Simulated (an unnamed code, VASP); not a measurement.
# Zr6FeAl2 at 2 levels of theory: results, times and hardware

The system is a crystal of composition Zr6FeAl2. A run at the r²SCAN level (9 atoms, 4×4×8 k mesh) needed 37 min in VASP, with 1 MPI rank on an AMD EPYC (Zen 5).

Starting cell: 9 atoms, space group P-62m, edges of 7.921, 7.921 and 3.360 Å, angles of 90°, 90° and 120°, 20.29 Å³ per atom. Relaxation of cell and atoms, run with the unnamed code. Settings: plane waves to 420 eV with PAW; a 6×6×12 k mesh; no spin polarisation; PBE. Result: relaxed volume 20.20 Å³/atom, no gap.

Another cell: 9 atoms, space group P-62m, edges of 7.858, 7.858 and 3.334 Å, angles of 90°, 90° and 120°, 19.81 Å³ per atom. Single point with forces, stress and fields on a grid, run with VASP 6.6.1. Settings: plane waves to 660 eV with PAW (Al, Fe, Zr_sv); a 4×4×8 k mesh; no spin polarisation. r²SCAN took 37 min with 1 MPI rank on an AMD EPYC (Zen 5). Result: no gap, pressure 1.6 GPa, largest force 0.406 eV/Å.

The time of r²SCAN includes a first step with PBE, which took 11 min.

Each step of the r²SCAN run was launched with `mpirun -np 1 vasp_std > vasp.out`.

Each time is the wall time of a single run on a host shared with other jobs, which makes it rough. The unnamed code was a development build of December 2026. The results hold for the settings shown, and need not be converged.
